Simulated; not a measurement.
The cost of calculations on C2H3MgNaO

C2H3MgNaO has 8 atoms, and is taken here as neutral and with spin multiplicity 1. A run at the r²SCAN-D4/def2-SVP level (90 basis functions) needed 6.0 s, on 1 thread of an Intel Xeon at 2.5 GHz (Skylake/Cascade Lake). Every run below took under ten seconds.

Neighbour distances include: Na–Mg 2.65 Å, Mg–O 1.83 Å, Na–O 2.07 Å, Na–C 2.43 Å. Single points, computed with an electronic-structure code. Hardware for each run: 1 thread of an Intel Xeon at 2.5 GHz (Skylake/Cascade Lake).

Method     Basis                    Energy (hartree)  Wall time  Notes
r²SCAN-D4  def2-SVP (90 functions)  −515.17691        6.0 s      no search from other starts
HF         STO-3G (36 functions)    −507.18155        0.63 s

No cost ratio is given, since the runs differ in settings.

The r²SCAN-D4/def2-SVP run was launched with:
    dft run input.yaml --threads 1 --pin off --max-ram 2610MiB --events-out events.jsonl --progress --plain --runs-dir runs

Times are wall-clock times, each measured once on a host shared with other jobs, which makes it rough. The program was a development build of December 2026, and later builds may differ in speed. Unless noted, its times include a search for a lower state from other starts. The results hold for the settings shown, and need not be converged.
